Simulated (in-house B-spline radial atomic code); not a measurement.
[The picture that belongs here is missing.]

Pu⁶⁺ (Z = 94, 88 electrons); electrons: 1s1 2s2 2p6 3s2 3p6 3d10 4s2 4p6 4d10 4f14 5s2 5p6 5d10 5f3 6s2 6p6 (open shells shared over both j by 2j + 1). Theory: Dirac-Hartree-Fock, average of configuration, Fermi nucleus, basis-set limit (computed with an in-house B-spline radial code).

The plot shows the radial probability densities P² (large components) of 5f5/2 and 1s.

Question: Which curve belongs to which orbital?

Answer: A is 1s; B is 5f5/2. 1s: outer maximum at 0.00779 bohr, ⟨r⟩ = 0.0132 bohr, 0 nodes, eigenvalue −124.5 keV; 5f5/2: outer maximum at 0.903 bohr, ⟨r⟩ = 1.08 bohr, 1 node, eigenvalue −87.6 eV.

Cost: the run behind this took 2.9 s on one thread (processor not recorded).
